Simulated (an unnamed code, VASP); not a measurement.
# Cs2CaH4: PBEsol and r²SCAN

The system is a crystal of composition Cs2CaH4. A relaxation of cell and atoms at the r²SCAN+rVV10 level (7 atoms, 4×4×4 k mesh) needed 3.5 min in the unnamed code, on 2 threads of an AMD EPYC 7R13 (Zen 3).

Starting cell: 7 atoms, space group I-42m, edges of 7.079 Å, angles of 118.9°, 118.9° and 92°, 36.41 Å³ per atom. Relaxation of cell and atoms, computed with the unnamed code. Settings: plane waves to 500 eV with PAW; a 4×4×4 k mesh; no spin polarisation. r²SCAN+rVV10 took 3.5 min on 2 threads of an AMD EPYC 7R13 (Zen 3). Result: relaxed volume 31.75 Å³/atom, gap 3.14 eV.

Another cell: 14 atoms, edges of 8.255, 9.057 and 8.256 Å, angles of 106°, 134.4° and 105.8°, 22.29 Å³ per atom. Single point with forces, stress and fields on a grid, run with VASP 6.6.1. Settings: plane waves to 500 eV with PAW (Ca_sv, Cs_sv, H); a 4×4×4 k mesh; no spin polarisation; PBEsol. Result: gap 2.76 eV, pressure 0.0 GPa, largest force 0.007 eV/Å.

The r²SCAN+rVV10 run was launched with `dft run input.yaml --threads 2 --pin off --max-ram 29491MiB --backend cpu --events-out ev --progress --plain --runs-dir out`.

Times are wall-clock times, each measured once on a shared host, where other jobs can slow it. The times of the unnamed code are those of a development build of December 2026. Gaps are read on the k mesh, which can miss the band edges. Results belong to these settings; their convergence is not shown here.
